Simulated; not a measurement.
# C2H2F3N: results and run times by method

C2H2F3N has 8 atoms, and is taken here as neutral and with spin multiplicity 1. A geometry optimisation at the PBE0-D4/def2-SVPD level (145 basis functions) took 33 s, on 1 thread of an Intel Xeon 6975P-C (Granite Rapids). Every run below took under a minute.

Neighbour distances at the start: C–F 1.35 Å, C–N 1.16 Å, C–H 1.09 to 1.11 Å. No bond of normal length joins CHN and CHF3, which come within 2.31 Å. Geometry optimisations, computed with an electronic-structure code. Settings: def2-SVPD (145 functions).
- HF: 52 s on 1 thread of an Arm Neoverse N1; energy −429.33465 hartree, dipole 5.63 D
- PBE0-D4: 33 s on 1 thread of an Intel Xeon 6975P-C (Granite Rapids); energy −430.92970 hartree, dipole 5.37 D

No cost ratio is given, since the runs differ in hardware.

The PBE0-D4 run was launched with `dft run input.yaml --threads 1 --pin off --max-ram 2560MiB --backend cpu --events-out ev --progress --plain --runs-dir out`.

Times are wall-clock times, each measured once on a shared host, where other jobs can slow it. The times of the program are those of a development build of December 2026. Unless noted, its times include a search for a lower state from other starts. Results belong to these settings; their convergence is not shown here.
